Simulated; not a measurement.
# CH8AlGaOSi: results and run times by method

CH8AlGaOSi (SMILES [CH3][AlH][O][SiH2][GaH2]) has 13 atoms, and is taken here as neutral and with spin multiplicity 1. A run at the CCSD(T)/def2-TZVPP level (306 basis functions) finished in 4.8 s, on one NVIDIA H100 GPU and 2 threads of an AMD EPYC 7R13 (Zen 3). Every run below took under ten seconds.

Neighbour distances include: Ga–Si 2.42 Å, Si–O 1.63 Å, Al–O 1.69 Å, Al–C 1.94 Å. Single points, run with an electronic-structure code. Each one ran with one NVIDIA H100 GPU and 2 threads of an AMD EPYC 7R13 (Zen 3).

| Method | Basis | Energy (hartree) | Correlation energy (hartree) | HOMO–LUMO gap (eV) | Dipole (D) | Wall time | Notes |
| --- | --- | --- | --- | --- | --- | --- | --- |
| LDA | def2-TZVPP (306 functions) | −2568.85663 | – | 3.08 | – | 2.0 s |  |
| revPBE-D4 | def2-TZVPP (306 functions) | −2574.79388 | – | 3.29 | – | 2.1 s |  |
| B97M-V | def2-TZVPP (306 functions) | −2574.55378 | – | 3.57 | – | 3.3 s |  |
| r²SCAN-D4 | def2-TZVPP (306 functions) | −2574.94111 | – | 3.69 | 1.19 | 2.9 s | also forces |
| BHLYP-D4 | def2-TZVPP (306 functions) | −2574.99873 | – | 6.85 | – | 2.4 s |  |
| HSE06-D4 | def2-TZVPP (306 functions) | −2574.42685 | – | 4.34 | – | 3.1 s |  |
| PBE0-D4 | def2-TZVPP (306 functions) | −2574.44729 | – | 5.10 | – | 1.8 s |  |
| PBE-QIDH | def2-TZVPP (306 functions) | −2573.91533 | – | – | – | 3.7 s | 21 frozen orbitals |
| MP2 | def2-QZVPP (583 functions) | −2572.85004 | −1.13666 | – | – | 8.5 s | 21 frozen orbitals |
| RPA@PBE | def2-TZVPP (306 functions) | −2573.00257 | −1.43523 | – | – | 4.0 s | 21 frozen orbitals |
| CCSD(T) | def2-TZVPP (306 functions) | −2572.57529 | −0.92505 | – | – | 4.8 s | 21 frozen orbitals |

No ratio to LDA/def2-TZVPP is drawn for the higher levels, because of different settings or a GPU on a shared host.

The CCSD(T)/def2-TZVPP run was launched with `dft run in.yaml --threads 2 --pin off --events-out ev --progress --plain --max-ram 22528MiB --backend cuda --devices 0, --max-vram 18GiB`.

Times are wall-clock times, each measured once on a host shared with other jobs, which makes it rough. Other jobs may have used the GPU too. The times of the program are those of a development build of December 2026. Unless noted, its times include a search for a lower state from other starts. Results belong to these settings; their convergence is not shown here.
